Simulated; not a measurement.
How long does CCSD(T) take for Al2H2O?

Al2H2O (SMILES [O]1[AlH][AlH]1) has 5 atoms, and is taken here as neutral and with spin multiplicity 1. A run at the CCSD(T)/def2-TZVPP level (143 basis functions) finished in 3.3 s, on 2 threads of an Intel Xeon 6975P-C (Granite Rapids).

Neighbour distances: Al–Al 2.36 Å, Al–O 1.73 Å, Al–H 1.59 Å. Single points, computed with an electronic-structure code. Settings: def2-TZVPP (143 functions). Hardware for each run: 2 threads of an Intel Xeon 6975P-C (Granite Rapids).

Method     Energy (hartree)  Correlation energy (hartree)  HOMO–LUMO gap (eV)  Wall time  Notes
PBE-D4     −561.01505        –                             –                   0.55 s
r²SCAN-D4  −561.27548        –                             –                   1.1 s
B3LYP-D4   −561.41767        –                             –                   0.80 s
PBE0-D4    −561.05498        –                             4.13                0.75 s
ωB97M-V    −561.30952        –                             –                   2.2 s
CCSD(T)    −560.36292        −0.42152                      –                   3.3 s      11 frozen orbitals

On like hardware and at like settings, ωB97M-V took about 2.1 times as long as r²SCAN-D4, and CCSD(T) about 3.2 times. No ratio to r²SCAN-D4 is drawn for B3LYP-D4 or PBE0-D4, because of a very short run.

The CCSD(T) run was launched with:
    dft run in.yaml --threads 2 --pin off --events-out ev --progress --plain --max-ram 4352MiB

Times are wall-clock times, each measured once on a shared host, where other jobs can slow it. The times of the program are those of a development build of December 2026. Unless noted, its times include a search for a lower state from other starts. Results belong to these settings; their convergence is not shown here.
